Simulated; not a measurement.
# Timings for CH5GeLiO: HF and r²SCAN

CH5GeLiO has 9 atoms, and is taken here as neutral and with spin multiplicity 1. A run at the r²SCAN-D4/def2-SVP level (94 basis functions) took 2.6 s, on 2 threads of an Arm Neoverse V1. Every run below took under ten seconds.

Neighbour distances include: Ge–O 1.80 Å, Li–Ge 2.81 Å, C–O 1.41 Å, Li–O 1.85 Å. Single points, computed with an electronic-structure code. Each run used 2 threads of an Arm Neoverse V1.

| Method | Basis | Energy (hartree) | Wall time | Notes |
| --- | --- | --- | --- | --- |
| r²SCAN-D4 | def2-SVP (94 functions) | −2200.38024 | 2.6 s | no search from other starts |
| HF | STO-3G (38 functions) | −2173.24300 | 0.18 s |  |

No cost ratio is given, since the runs differ in settings.

The r²SCAN-D4/def2-SVP run was launched with `dft run input.yaml --threads 2 --pin off --max-ram 4350MiB --events-out events.jsonl --progress --plain --runs-dir runs`.

Each time is the wall time of a single run on a shared host, where other jobs can slow it. The times of the program are those of a development build of December 2026. Unless noted, its times include a search for a lower state from other starts. Results belong to these settings; their convergence is not shown here.
